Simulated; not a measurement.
# How long does CCSD(T) take for C2H6Se?

C2H6Se has 9 atoms, and is taken here with a charge of +1 and with spin multiplicity 2. A run at the CCSD(T)/def2-SVP level (90 basis functions) needed 31 s, on 1 thread of an Arm Neoverse V1. Every run below took under a minute.

Neighbour distances: C–Se 1.94 Å, C–H 1.09 Å. Single points, run with an electronic-structure code. Settings: def2-TZVP (146 functions); unrestricted; no search from other starts; started from an earlier run. Each one ran with 4 threads of an Intel Xeon at 2.5 GHz.

| Method | Energy (hartree) | Wall time |
| --- | --- | --- |
| PBE-D4 | −2480.62679 | 7.5 s |
| r²SCAN-D4 | −2481.03634 | 14 s |
| PBE0-D4 | −2480.71759 | 9.5 s |

No ratio to PBE-D4 is drawn for r²SCAN-D4 or PBE0-D4, because of a start from an earlier run.

Neighbour distances: C–Se 1.94 Å, C–H 1.09 Å. Single points, computed with an electronic-structure code. Settings: def2-SVP (90 functions); unrestricted. Hardware for each run: 1 thread of an Arm Neoverse V1.

| Method | Energy (hartree) | Correlation energy (hartree) | Wall time | Notes |
| --- | --- | --- | --- | --- |
| MP2 | −2478.94046 | −0.50201 | 2.0 s | 11 frozen orbitals |
| CCSD(T) | −2478.99428 | −0.55583 | 31 s | 11 frozen orbitals |

No ratio is drawn from the two times, because of searches for a lower state. MP2 gives 90 % of the correlation energy of CCSD(T).

The CCSD(T)/def2-SVP run was launched with `dft run job.yaml --threads 1 --pin off --max-ram 3480MiB --events-out events.jsonl --progress --plain --runs-dir runs`.

Each time is the wall time of a single run on a host shared with other jobs, which makes it rough. The times of the program are those of a development build of December 2026. Unless noted, its times include a search for a lower state from other starts. The results hold for the settings shown, and need not be converged.
